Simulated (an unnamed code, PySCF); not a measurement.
# What PBE and CCSD(T) cost for CH5NSi

CH5NSi has 8 atoms, and is taken here as neutral and with spin multiplicity 1. A run at the CCSD(T)/def2-TZVPP level (174 basis functions) finished in 7.5 s in the unnamed code, on 2 threads of an AMD EPYC 9R45 (Zen 5).

Neighbour distances: Si–N 1.74 Å, C–N 1.26 Å, Si–H 1.48 to 1.49 Å, C–H 1.10 Å. Single points, computed with the unnamed code. Settings: def2-TZVPP (174 functions). Hardware for each run: 2 threads of an AMD EPYC 9R45 (Zen 5).

| Method | Energy (hartree) | Correlation energy (hartree) | HOMO–LUMO gap (eV) | Wall time | Notes |
| --- | --- | --- | --- | --- | --- |
| PBE-D4 | −385.10964 | – | – | 0.60 s |  |
| r²SCAN-D4 | −385.29775 | – | – | 1.0 s |  |
| B3LYP-D4 | −385.42027 | – | – | 0.80 s |  |
| PBE0-D4 | −385.14547 | – | 6.27 | 0.80 s |  |
| ωB97M-V | −385.31362 | – | – | 2.2 s |  |
| CCSD(T) | −384.74173 | −0.54490 | – | 7.5 s | 7 frozen orbitals |

At the same numerical settings on the same kind of machine, ωB97M-V took about 2.2 times as long as r²SCAN-D4, and CCSD(T) about 7.5 times. No ratio to r²SCAN-D4 is drawn for B3LYP-D4 or PBE0-D4, because of a very short run.

Another geometry was used too. Neighbour distances: Si–N 1.76 Å, C–N 1.26 Å, Si–H 1.49 to 1.50 Å, C–H 1.11 Å. NMR calculations, run with PySCF 2.14.0 (with in-house routines). Settings: pcSseg-2 (185 functions); density fitting. Each one ran with 1 thread of an Arm Neoverse V1.

| Method | Mean C shielding (ppm) | Mean H shielding (ppm) | HOMO–LUMO gap (eV) |
| --- | --- | --- | --- |
| PBE | −1.4 | 24.59 | 3.69 |
| B3LYP | −0.3 | 25.02 | 5.74 |

The CCSD(T)/def2-TZVPP run was launched with `dft run in.yaml --threads 2 --pin off --events-out ev --progress --plain --max-ram 4352MiB`.

Times are wall-clock times, each measured once on a host shared with other jobs, which makes it rough. The unnamed code was a development build of December 2026, and later builds may differ in speed. Unless noted, its times include a search for a lower state from other starts. Results belong to these settings; their convergence is not shown here.
